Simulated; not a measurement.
# The cost of calculations on InBiSe2

The system is a crystal of composition InBiSe2. A run at the r²SCAN level (8 atoms, 8×8×8 k mesh) took 2.1 min, on 1 thread of an Arm Neoverse V2.

Starting cell: 8 atoms, space group I4_1/amd, edges of 7.512 Å, angles of 132.2°, 132.2° and 69.9°, 28.49 Å³ per atom. Relaxation of cell and atoms, computed with an electronic-structure code. Settings: plane waves to 420 eV with PAW; an 8×8×8 k mesh; no spin polarisation. PBE took 4.2 min on 1 thread of an Arm Neoverse V2. Result: relaxed volume 28.44 Å³/atom, no gap.

Another cell: 8 atoms, space group I4_1/amd, edges of 7.502 Å, angles of 132.2°, 132.2° and 70°, 28.44 Å³ per atom. Single point with forces and stress, computed with an electronic-structure code. Settings: plane waves to 500 eV with PAW; an 8×8×8 k mesh; no spin polarisation. r²SCAN took 2.1 min on 1 thread of an Arm Neoverse V2. Result: no gap, pressure −1.2 GPa, largest force 0.015 eV/Å.

The r²SCAN run was launched with `dft run input.yaml --threads 1 --pin off --max-ram 2560MiB --backend cpu --events-out ev --progress --plain --runs-dir out`.

Times are wall-clock times, each measured once on a shared host, where other jobs can slow it. The program was a development build of December 2026, and later builds may differ in speed. Results belong to these settings; their convergence is not shown here.
